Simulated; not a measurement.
CClF2Sn: results and run times by method

CClF2Sn (SMILES F[C-]=[Sn]([F])[Cl]) has 5 atoms, and is taken here with a charge of −1 and with spin multiplicity 1. A run at the r²SCAN-D4/def2-SVPD level (125 basis functions) needed 2.9 s, on 2 threads of an Arm Neoverse V1. Every run below took under ten seconds.

Neighbour distances: Sn–Cl 2.54 Å, Sn–F 2.20 Å, Sn–C 2.42 Å, C–F 1.35 Å. Single points, run with an electronic-structure code. Hardware for each run: 2 threads of an Arm Neoverse V1.

Method     Basis                      Energy (hartree)  Wall time  Notes
r²SCAN-D4  def2-SVPD (125 functions)  −911.95032        2.9 s      no search from other starts; core potential
HF         STO-3G (51 functions)      −6651.16522       0.44 s

No ratio is drawn from the two times, since the runs differ in settings.

The r²SCAN-D4/def2-SVPD run was launched with:
    dft run input.yaml --threads 2 --pin off --max-ram 4350MiB --events-out events.jsonl --progress --plain --runs-dir runs

Each time is the wall time of a single run on a host shared with other jobs, which makes it rough. The program was a development build of December 2026, and later builds may differ in speed. Unless noted, its times include a search for a lower state from other starts. The results hold for the settings shown, and need not be converged.
